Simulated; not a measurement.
How long does r²SCAN take for NaSi2H2F?

NaSi2H2F has 6 atoms, and is taken here as neutral and with spin multiplicity 1. A run at the r²SCAN-D4/def2-SVP level (75 basis functions) finished in 5.7 s, on 1 thread of an AMD EPYC (Zen 3). Every run below took under ten seconds.

Neighbour distances include: Si–Si 2.27 Å, Na–Si 2.92 to 3.04 Å, Si–F 1.71 Å, Na–F 2.13 Å. Single points, run with an electronic-structure code. Hardware for each run: 1 thread of an AMD EPYC (Zen 3).

Method     Basis                    Energy (hartree)  Wall time  Notes
r²SCAN-D4  def2-SVP (75 functions)  −841.78703        5.7 s      no search from other starts
HF         STO-3G (34 functions)    −830.08036        0.72 s

No ratio is drawn from the two times, since the runs differ in settings.

The r²SCAN-D4/def2-SVP run was launched with:
    dft run input.yaml --threads 1 --pin off --max-ram 2610MiB --events-out events.jsonl --progress --plain --runs-dir runs

Times are wall-clock times, each measured once on a host shared with other jobs, which makes it rough. The program was a development build of December 2026, and later builds may differ in speed. Unless noted, its times include a search for a lower state from other starts. The results hold for the settings shown, and need not be converged.
